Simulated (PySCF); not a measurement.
What HSE06 and PBE0 cost for C6H7NO

C6H7NO (SMILES C=CN=CC=CC=O) has 15 atoms, and is taken here as neutral and with spin multiplicity 1. An NMR calculation at the PBE0/pcSseg-1 level (171 basis functions) took 19 s in PySCF, on 1 thread of an Arm Neoverse V1.

Neighbour distances: C–O 1.21 Å, C–N 1.28 to 1.37 Å, C–C 1.33 to 1.46 Å, C–H 1.08 to 1.11 Å. NMR calculation with field gradients, run with PySCF 2.14.0 (with in-house routines). Settings: pcSseg-1 (171 functions); density fitting. PBE0 took 19 s on 1 thread of an Arm Neoverse V1. Result: mean C shielding 27.4 ppm, mean H shielding 24.34 ppm, HOMO–LUMO gap 4.38 eV.

Another geometry was used too. Neighbour distances: C–O 1.21 Å, C–N 1.29 to 1.39 Å, C–C 1.33 to 1.47 Å, C–H 1.08 to 1.11 Å. Single point, run with PySCF 2.14.0 (with in-house routines). Settings: def2-SVP (147 functions); density fitting; continuum solvent, acetonitrile. HSE06 took 11 s on 1 thread of an Arm Neoverse V1. Result: energy −362.10859 hartree, HOMO–LUMO gap 3.51 eV, dipole 5.09 D.

Times are wall-clock times, each measured once on a shared host, where other jobs can slow it. The results hold for the settings shown, and need not be converged.
